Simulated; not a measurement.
What MP2 and CCSD(T) cost for CH2AlBCuI

CH2AlBCuI has 7 atoms, and is taken here as neutral and with spin multiplicity 1. A run at the CCSD(T)/def2-SVP level (113 basis functions) finished in 27 s, on 2 threads of an Arm Neoverse V1. Every run below took under a minute.

Neighbour distances include: Al–I 2.51 Å, Cu–Al 2.29 Å, Al–C 1.95 Å, Al–B 2.46 Å. Single points, run with an electronic-structure code. Settings: core potential. Each run used 2 threads of an Arm Neoverse V1.

Method   Basis                       Energy (hartree)  Correlation energy (hartree)  Wall time  Notes
MP2      def2-TZVPP (246 functions)  −2242.96976       −1.68891                      12 s       16 frozen orbitals
CCSD(T)  def2-SVP (113 functions)    −2241.68299       −0.79785                      27 s       16 frozen orbitals

No cost ratio is given, since the runs differ in settings.

The CCSD(T)/def2-SVP run was launched with:
    dft run input.yaml --threads 2 --pin off --max-ram 4350MiB --events-out events.jsonl --progress --plain --runs-dir runs

Each time is the wall time of a single run on a shared host, where other jobs can slow it. The times of the program are those of a development build of December 2026. Unless noted, its times include a search for a lower state from other starts. Results belong to these settings; their convergence is not shown here.
